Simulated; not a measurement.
# How long does PBE0 take for LiAlPN2H?

LiAlPN2H has 6 atoms, and is taken here as neutral and with spin multiplicity 3, which need not be its ground state. A run at the PBE0/def2-TZVPD level (186 basis functions) needed 11 s, on 2 threads of an Intel Xeon at 2.6 GHz (Ice Lake). Every run below took under a minute.

Neighbour distances include: Al–P 2.61 Å, P–N 1.59 to 1.66 Å, Al–N 1.95 to 2.03 Å, Li–Al 2.74 Å. Single point, computed with an electronic-structure code. Settings: def2-TZVPD (186 functions); unrestricted. PBE0 took 11 s on 2 threads of an Intel Xeon at 2.6 GHz (Ice Lake). Result: energy −701.10238 hartree.

Another geometry was used too. Neighbour distances include: Al–P 2.54 Å, P–N 1.57 to 1.69 Å, Al–N 1.91 to 1.94 Å, Li–Al 2.48 Å. Single point, computed with an electronic-structure code. Settings: def2-SVP (78 functions); unrestricted; no search from other starts. r²SCAN-D4 took 2.5 s on 2 threads of an Intel Xeon at 2.6 GHz (Ice Lake). Result: energy −701.03232 hartree.

The PBE0/def2-TZVPD run was launched with `dft run input.yaml --threads 2 --pin off --max-ram 4350MiB --events-out events.jsonl --progress --plain --runs-dir runs`.

Each time is the wall time of a single run on a shared host, where other jobs can slow it. The program was a development build of December 2026, and later builds may differ in speed. Unless noted, its times include a search for a lower state from other starts. The results hold for the settings shown, and need not be converged.
